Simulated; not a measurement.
# C4H3F3N2S at 3 levels of theory: results, times and hardware

C4H3F3N2S (SMILES FC(F)(F)c1ccnn1S) has 13 atoms, and is taken here as neutral and with spin multiplicity 1. A run at the CCSD(T)/def2-SVP level (159 basis functions) took 3.9 min, on 2 threads of an Intel Xeon at 2.5 GHz (Skylake/Cascade Lake). Every run below took under five minutes.

Neighbour distances include: N–S 1.72 Å, C–F 1.34 to 1.35 Å, N–N 1.35 Å, C–N 1.33 to 1.38 Å. Single points, computed with an electronic-structure code. Hardware for each run: 2 threads of an Intel Xeon at 2.5 GHz (Skylake/Cascade Lake).

| Method | Basis | Energy (hartree) | Correlation energy (hartree) | Wall time | Notes |
| --- | --- | --- | --- | --- | --- |
| MP2 | def2-TZVPP (363 functions) | −960.10122 | −1.94564 | 65 s | 14 frozen orbitals |
| CCSD(T) | def2-SVP (159 functions) | −958.96008 | −1.61334 | 3.9 min | 14 frozen orbitals |

No cost ratio is given, since the runs differ in settings.

Another geometry was used too. Neighbour distances include: N–S 1.71 Å, C–F 1.34 to 1.35 Å, N–N 1.32 Å, C–N 1.32 to 1.36 Å. Single point, computed with an electronic-structure code. Settings: def2-SVP (159 functions); no search from other starts. r²SCAN-D4 took 6.9 s on 2 threads of an Intel Xeon at 2.5 GHz (Skylake/Cascade Lake). Result: energy −960.57439 hartree, HOMO–LUMO gap 4.44 eV.

The CCSD(T)/def2-SVP run was launched with `dft run input.yaml --threads 2 --pin off --max-ram 5220MiB --events-out events.jsonl --progress --plain --runs-dir runs`.

Each time is the wall time of a single run on a host shared with other jobs, which makes it rough. The times of the program are those of a development build of December 2026. Unless noted, its times include a search for a lower state from other starts. The results hold for the settings shown, and need not be converged.
